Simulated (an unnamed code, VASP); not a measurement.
# Ba2MgB6O12: results and run times by method

The system is a periodic cell of composition Ba2MgB6O12. A run at the HSE06 level (21 atoms, 2×2×2 k mesh) needed 36 min in VASP, with 1 MPI rank on an Intel Xeon.

Cell: 21 atoms, space group R-3, edges of 6.882 Å, angles of 61.9°, 11.44 Å³ per atom. Single points with forces and stress, computed with VASP 6.6.1. Settings: a 2×2×2 k mesh; no spin polarisation.
- r²SCAN (plane waves to 660 eV with PAW (B, Ba_sv, Mg, O)): 7.6 min with 1 MPI rank on an Intel Xeon; gap 6.16 eV, pressure 0.6 GPa, largest force 0.134 eV/Å
- HSE06 (plane waves to 520 eV with PAW (B, Ba_sv, Mg, O); PRECFOCK = Fast): 36 min with 1 MPI rank on an Intel Xeon; gap 7.25 eV, pressure 0.5 GPa, largest force 0.139 eV/Å
- PBE0 (plane waves to 520 eV with PAW (B, Ba_sv, Mg, O); PRECFOCK = Fast): 2.4 min on one NVIDIA H100 GPU and 1 MPI rank on an AMD EPYC 7R13 (Zen 3); gap 8.02 eV, pressure 0.3 GPa, largest force 0.130 eV/Å

No ratio to r²SCAN is drawn for HSE06 or PBE0, since the runs differ in hardware or settings. The times of r²SCAN, HSE06 and PBE0 include a first step with PBE, which took 2.5 min, 1.9 min and 27 s. A busy host probably lengthened the run of PBE0.

Starting cell: 21 atoms, space group R-3, edges of 6.917 Å, angles of 61.7°, 11.57 Å³ per atom. Relaxation of cell and atoms, computed with the unnamed code. Settings: plane waves to 500 eV with PAW (an earlier set); a 2×2×2 k mesh; no spin polarisation; r²SCAN. Result: relaxed volume 11.44 Å³/atom, gap 6.18 eV.

Each step of the HSE06 run was launched with `mpirun -np 1 vasp_std > vasp.out`.

Times are wall-clock times, each measured once on a shared host, where other jobs can slow it. Other jobs may have used the GPU too. The unnamed code was a development build of December 2026. Gaps are read on the k mesh, which can miss the band edges. Results belong to these settings; their convergence is not shown here.
